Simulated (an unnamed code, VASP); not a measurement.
# The cost of calculations on NbMn2

The system is a crystal of composition NbMn2. A run at the PBE0 level (3 atoms, 4×4×4 k mesh) took 21 min in VASP, with 1 MPI rank on an Intel Xeon Platinum 8375C (Ice Lake).

Cell: 3 atoms, space group I4/mmm, edges of 3.263, 3.263 and 4.709 Å, angles of 69.7°, 69.7° and 90°, 14.57 Å³ per atom. Single point with forces and stress, computed with VASP 6.6.1. Settings: plane waves to 400 eV with PAW (Mn_pv, Nb_sv); a 4×4×4 k mesh; no spin polarisation. PBE0 took 21 min with 1 MPI rank on an Intel Xeon Platinum 8375C (Ice Lake). Result: no gap, pressure −23.5 GPa, largest force 0.692 eV/Å.

The forces show that the atoms are well away from equilibrium. The time of PBE0 includes a first step with PBE, which took 7.7 s.

The cell is the same as above. Single point with forces, stress, bands on a path, DOS, Bader charges, populations and fields on a grid, computed with the unnamed code. Settings: plane waves to 420 eV with PAW; an 8×8×8 k mesh; no spin polarisation; started from an earlier run. PBE result: no gap, pressure −15.5 GPa, largest force 0.335 eV/Å.

Each step of the PBE0 run was launched with `mpirun -np 1 vasp_std > vasp.out`.

Each time is the wall time of a single run on a host shared with other jobs, which makes it rough. The unnamed code was a development build of December 2026. The 4×4×4 mesh is coarse, and a denser one would cost more. Results belong to these settings; their convergence is not shown here.
